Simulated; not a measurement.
# CH4BrGaSi: results and run times by method

CH4BrGaSi (SMILES C[SiH-][Ga+][Br]) has 8 atoms, and is taken here as neutral and with spin multiplicity 1. A run at the r²SCAN-D4/def2-SVP level (116 basis functions) needed 4.2 s, on 2 threads of an AMD EPYC 7R43 (Zen 3). Every run below took under ten seconds.

Neighbour distances include: Ga–Br 2.52 Å, Ga–Si 2.72 Å, Si–C 1.93 Å, Si–H 1.50 Å. Single points, run with an electronic-structure code. Each one ran with 2 threads of an AMD EPYC 7R43 (Zen 3).

| Method | Basis | Energy (hartree) | HOMO–LUMO gap (eV) | Wall time | Notes |
| --- | --- | --- | --- | --- | --- |
| r²SCAN-D4 | def2-SVP (116 functions) | −4828.28960 | 2.62 | 4.2 s | no search from other starts |
| HF | STO-3G (54 functions) | −4770.83960 | – | 3.9 s |  |

No cost ratio is given, since the runs differ in settings.

The r²SCAN-D4/def2-SVP run was launched with `dft run input.yaml --threads 2 --pin off --max-ram 4350MiB --events-out events.jsonl --progress --plain --runs-dir runs`.

Times are wall-clock times, each measured once on a host shared with other jobs, which makes it rough. The times of the program are those of a development build of December 2026. Unless noted, its times include a search for a lower state from other starts. Results belong to these settings; their convergence is not shown here.
